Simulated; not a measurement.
# PdSb2N4: results and run times by method

The system is a crystal of composition PdSb2N4. A relaxation of cell and atoms at the r²SCAN+rVV10 level (7 atoms, 8×8×8 k mesh) needed 2.0 min, on 4 threads of an Arm Neoverse V1.

Starting cell: 7 atoms, space group I-42m, edges of 6.209 Å, angles of 136°, 136° and 64°, 16.27 Å³ per atom. Relaxation of cell and atoms, run with an electronic-structure code. Settings: plane waves to 500 eV with PAW; an 8×8×8 k mesh; no spin polarisation. r²SCAN+rVV10 took 2.0 min on 4 threads of an Arm Neoverse V1. Result: relaxed volume 16.08 Å³/atom, no gap.

Starting cell: 7 atoms, space group I-42m, edges of 5.984 Å, angles of 132.9°, 132.9° and 68.8°, 16.12 Å³ per atom. Relaxation of cell and atoms, run with an electronic-structure code. Settings: plane waves to 420 eV with PAW; a 6×6×6 k mesh; no spin polarisation. PBEsol took 46 s on 4 threads of an Arm Neoverse V1. Result: relaxed volume 16.27 Å³/atom, no gap.

The r²SCAN+rVV10 run was launched with `dft run input.yaml --threads 4 --pin off --max-ram 4608MiB --backend cpu --events-out ev --progress --plain --runs-dir out`.

Each time is the wall time of a single run on a shared host, where other jobs can slow it. The program was a development build of December 2026, and later builds may differ in speed. The results hold for the settings shown, and need not be converged.
